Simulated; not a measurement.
What SVWN5 and r²SCAN cost for C3H4F4

C3H4F4 (SMILES FCCC(F)(F)F) has 11 atoms, and is taken here as neutral and with spin multiplicity 3, which need not be its ground state. A run at the r²SCAN-D4/def2-SVP level (118 basis functions) took 9.3 s, on 2 threads of an Arm Neoverse V2.

Neighbour distances: C–F 1.34 to 1.38 Å, C–C 1.50 to 1.51 Å, C–H 1.09 Å. Single point, computed with an electronic-structure code. Settings: def2-mTZVPP (173 functions); restricted open-shell. SVWN5 took 11 s on 4 threads of an Intel Xeon Platinum 8375C (Ice Lake). Result: energy −512.41745 hartree.

Another geometry was used too. Neighbour distances: C–F 1.34 to 1.37 Å, C–C 1.51 to 1.53 Å, C–H 1.09 to 1.10 Å. Single point, run with an electronic-structure code. Settings: def2-SVP (118 functions); unrestricted; no search from other starts. r²SCAN-D4 took 9.3 s on 2 threads of an Arm Neoverse V2. Result: energy −515.13081 hartree.

The r²SCAN-D4/def2-SVP run was launched with:
    dft run input.yaml --threads 2 --pin off --max-ram 5220MiB --events-out events.jsonl --progress --plain --runs-dir runs

Each time is the wall time of a single run on a shared host, where other jobs can slow it. The times of the program are those of a development build of December 2026. Unless noted, its times include a search for a lower state from other starts. The results hold for the settings shown, and need not be converged.
